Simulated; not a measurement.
# GaGeH5OF at 2 levels of theory: results, times and hardware

GaGeH5OF has 9 atoms, and is taken here with a charge of +1 and with spin multiplicity 1. A run at the r²SCAN-D4/def2-SVP level (117 basis functions) finished in 1.1 s, on 2 threads of an Intel Xeon 6975P-C (Granite Rapids). Every run below took under ten seconds.

Neighbour distances: Ge–F 2.01 Å, Ga–O 2.26 Å, Ge–H 1.64 Å, O–H 0.96 to 0.97 Å. No bond of normal length joins GeHF, GaH2O, H and H, which come within 0.82 Å. Single points, run with an electronic-structure code. Each run used 2 threads of an Intel Xeon 6975P-C (Granite Rapids).
- r²SCAN-D4 (def2-SVP, 117 functions; no search from other starts): 1.1 s; energy −4178.94449 hartree, HOMO–LUMO gap 2.98 eV
- HF (STO-3G, 51 functions): 1.1 s; energy −4127.10408 hartree

No cost ratio is given, since the runs differ in settings.

The r²SCAN-D4/def2-SVP run was launched with `dft run input.yaml --threads 2 --pin off --max-ram 4350MiB --events-out events.jsonl --progress --plain --runs-dir runs`.

Each time is the wall time of a single run on a shared host, where other jobs can slow it. The program was a development build of December 2026, and later builds may differ in speed. Unless noted, its times include a search for a lower state from other starts. The results hold for the settings shown, and need not be converged.
